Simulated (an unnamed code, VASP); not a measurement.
# How long does HSE06 take for Y2BiO2?

The system is a crystal of composition Y2BiO2. A run at the HSE06 level (5 atoms, 3×3×3 k mesh) finished in 31 min in VASP, with 1 MPI rank on an Intel Xeon Platinum 8375C (Ice Lake).

Cell: 5 atoms, space group I4/mmm, edges of 3.871, 3.871 and 7.271 Å, angles of 105.4°, 105.4° and 90°, 20.19 Å³ per atom. Single points with forces, stress, Bader charges and fields on a grid, run with the unnamed code. Settings: plane waves to 500 eV with PAW; an 8×8×8 k mesh; no spin polarisation. Hardware for each run: 2 threads of an Intel Xeon at 2.5 GHz (Skylake/Cascade Lake).
- LDA: no gap, pressure −5.2 GPa, largest force 0.476 eV/Å
- r²SCAN: no gap, pressure −0.1 GPa, largest force 0.037 eV/Å

Another cell: 5 atoms, space group I4/mmm, edges of 3.984, 3.984 and 7.345 Å, angles of 74.3°, 74.3° and 90°, 21.53 Å³ per atom. Single point with forces and stress, computed with VASP 6.6.1. Settings: plane waves to 520 eV with PAW (Bi_d, O, Y_sv); a 3×3×3 k mesh; no spin polarisation. HSE06 took 31 min with 1 MPI rank on an Intel Xeon Platinum 8375C (Ice Lake). Result: no gap, pressure −11.7 GPa, largest force 3.989 eV/Å.

The forces show that the atoms are well away from equilibrium. The time of HSE06 includes a first step with PBE, which took 44 s.

Each step of the HSE06 run was launched with `mpirun -np 1 vasp_std > vasp.out`.

Times are wall-clock times, each measured once on a host shared with other jobs, which makes it rough. The 3×3×3 mesh is coarse, and a denser one would cost more. The results hold for the settings shown, and need not be converged.
